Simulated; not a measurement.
# Timings for C4H4Cl2: r²SCAN, CCSD(T) and more

C4H4Cl2 (SMILES ClC1=CC(Cl)C1) has 10 atoms, and is taken here as neutral and with spin multiplicity 1. A run at the CCSD(T)/def2-SVP level (112 basis functions) needed 12 s, on 2 threads of an Intel Xeon at 2.7 GHz. Every run below took under a minute.

Neighbour distances: C–Cl 1.72 to 1.81 Å, C–C 1.34 to 1.57 Å, C–H 1.09 to 1.10 Å. Single points, computed with an electronic-structure code. Hardware for each run: 2 threads of an Intel Xeon at 2.7 GHz.

| Method | Basis | Energy (hartree) | Correlation energy (hartree) | Wall time | Notes |
| --- | --- | --- | --- | --- | --- |
| MP2 | def2-TZVPP (264 functions) | −1073.84400 | −1.02294 | 11 s | 14 frozen orbitals |
| CCSD(T) | def2-SVP (112 functions) | −1073.21430 | −0.88297 | 12 s | 14 frozen orbitals |

No cost ratio is given, since the runs differ in settings.

Another geometry was used too. Neighbour distances: C–Cl 1.70 to 1.78 Å, C–C 1.33 to 1.55 Å, C–H 1.07 to 1.09 Å. Single point, computed with an electronic-structure code. Settings: def2-SVP (112 functions); no search from other starts. r²SCAN-D4 took 1.6 s on 2 threads of an Intel Xeon at 2.7 GHz. Result: energy −1074.62497 hartree.

The CCSD(T)/def2-SVP run was launched with `dft run input.yaml --threads 2 --pin off --max-ram 4350MiB --events-out events.jsonl --progress --plain --runs-dir runs`.

Times are wall-clock times, each measured once on a host shared with other jobs, which makes it rough. The times of the program are those of a development build of December 2026. Unless noted, its times include a search for a lower state from other starts. Results belong to these settings; their convergence is not shown here.
